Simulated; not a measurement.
# Timings for C6H7FO2: HF and r²SCAN

C6H7FO2 (SMILES O=C1COCC=C1CF) has 16 atoms, and is taken here as neutral and with spin multiplicity 1. A run at the r²SCAN-D4/def2-SVP level (161 basis functions) finished in 3.9 s, on 4 threads of an Arm Neoverse N1. Every run below took under ten seconds.

Neighbour distances: C–F 1.37 Å, C–O 1.21 to 1.41 Å, C–C 1.34 to 1.52 Å, C–H 1.08 to 1.11 Å. Single points, computed with an electronic-structure code. Hardware for each run: 4 threads of an Arm Neoverse N1.

| Method | Basis | Energy (hartree) | Wall time | Notes |
| --- | --- | --- | --- | --- |
| r²SCAN-D4 | def2-SVP (161 functions) | −482.48755 | 3.9 s | no search from other starts |
| HF | STO-3G (52 functions) | −474.18766 | 0.42 s |  |

No cost ratio is given, since the runs differ in settings.

The r²SCAN-D4/def2-SVP run was launched with `dft run input.yaml --threads 4 --pin off --max-ram 7830MiB --events-out events.jsonl --progress --plain --runs-dir runs`.

Times are wall-clock times, each measured once on a shared host, where other jobs can slow it. The times of the program are those of a development build of December 2026. Unless noted, its times include a search for a lower state from other starts. The results hold for the settings shown, and need not be converged.
